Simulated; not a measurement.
# How long does CCSD(T) take for CH6BClOSi?

CH6BClOSi (SMILES CB[SiH](O)Cl) has 11 atoms, and is taken here as neutral and with spin multiplicity 1. A run at the CCSD(T)/def2-TZVPP level (261 basis functions) took 3.0 min, on 4 threads of an Arm Neoverse V1. Every run below took under five minutes.

Neighbour distances include: Si–Cl 2.08 Å, Si–O 1.64 Å, B–Si 2.01 Å, B–C 1.55 Å. Single points, run with an electronic-structure code. Each run used 4 threads of an Arm Neoverse V1.

| Method | Basis | Energy (hartree) | Correlation energy (hartree) | HOMO–LUMO gap (eV) | Dipole (D) | Wall time | Notes |
| --- | --- | --- | --- | --- | --- | --- | --- |
| PBE-D4 | def2-TZVPP (261 functions) | −891.13055 | – | 3.47 | 2.56 | 2.8 s | also forces |
| r²SCAN-D4 | def2-TZVPP (261 functions) | −891.51293 | – | 4.05 | 2.62 | 5.5 s | also forces |
| PBE0-D4 | def2-TZVPP (261 functions) | −891.21296 | – | 5.70 | – | 3.6 s |  |
| ωB97M-V | def2-TZVPP (261 functions) | −891.54007 | – | 9.83 | 2.63 | 14 s | also forces |
| ωB97X-V | def2-TZVPP (261 functions) | −891.49227 | – | 10.26 | – | 9.0 s |  |
| B2PLYP | def2-TZVPP (261 functions) | −891.28237 | – | – | – | 6.5 s | 13 frozen orbitals |
| MP2 | def2-QZVPP (491 functions) | −890.43223 | −0.88906 | – | – | 24 s | 13 frozen orbitals |
| CCSD(T) | def2-TZVPP (261 functions) | −890.42523 | −0.91069 | – | – | 3.0 min | 13 frozen orbitals |

With matching settings and hardware, r²SCAN-D4/def2-TZVPP took about 2.0 times as long as PBE-D4/def2-TZVPP, and ωB97M-V/def2-TZVPP about 4.9 times. No ratio to PBE-D4/def2-TZVPP is drawn for the other higher levels, since the runs differ in settings.

The CCSD(T)/def2-TZVPP run was launched with `dft run in.yaml --threads 4 --pin off --events-out ev --progress --plain --max-ram 10444MiB`.

Each time is the wall time of a single run on a shared host, where other jobs can slow it. The times of the program are those of a development build of December 2026. Unless noted, its times include a search for a lower state from other starts. Results belong to these settings; their convergence is not shown here.
